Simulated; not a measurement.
# Si4H9F at 3 levels of theory: results, times and hardware

Si4H9F (SMILES F[SiH2][SiH2][SiH2][SiH3]) has 14 atoms, and is taken here as neutral and with spin multiplicity 1. A run at the CCSD(T)/def2-SVP level (131 basis functions) finished in 17 s, on 2 threads of an Arm Neoverse V2. Every run below took under a minute.

Neighbour distances: Si–Si 2.35 to 2.36 Å, Si–F 1.64 Å, Si–H 1.49 to 1.50 Å. Single points, run with an electronic-structure code. Each run used 2 threads of an Arm Neoverse V2.
- MP2 (def2-TZVPP, 325 functions; 21 frozen orbitals): 13 s; energy −1261.30261 hartree, correlation energy −0.75270 hartree
- CCSD(T) (def2-SVP, 131 functions; 21 frozen orbitals): 17 s; energy −1260.69342 hartree, correlation energy −0.68697 hartree

No ratio is drawn from the two times, since the runs differ in settings.

Another geometry was used too. Neighbour distances: Si–Si 2.31 to 2.33 Å, Si–F 1.62 Å, Si–H 1.46 to 1.48 Å. Single point, computed with an electronic-structure code. Settings: def2-SVP (131 functions); no search from other starts. r²SCAN-D4 took 3.0 s on 2 threads of an Arm Neoverse V2. Result: energy −1262.66345 hartree, HOMO–LUMO gap 5.98 eV.

The CCSD(T)/def2-SVP run was launched with `dft run input.yaml --threads 2 --pin off --max-ram 5220MiB --events-out events.jsonl --progress --plain --runs-dir runs`.

Each time is the wall time of a single run on a host shared with other jobs, which makes it rough. The program was a development build of December 2026, and later builds may differ in speed. Unless noted, its times include a search for a lower state from other starts. The results hold for the settings shown, and need not be converged.
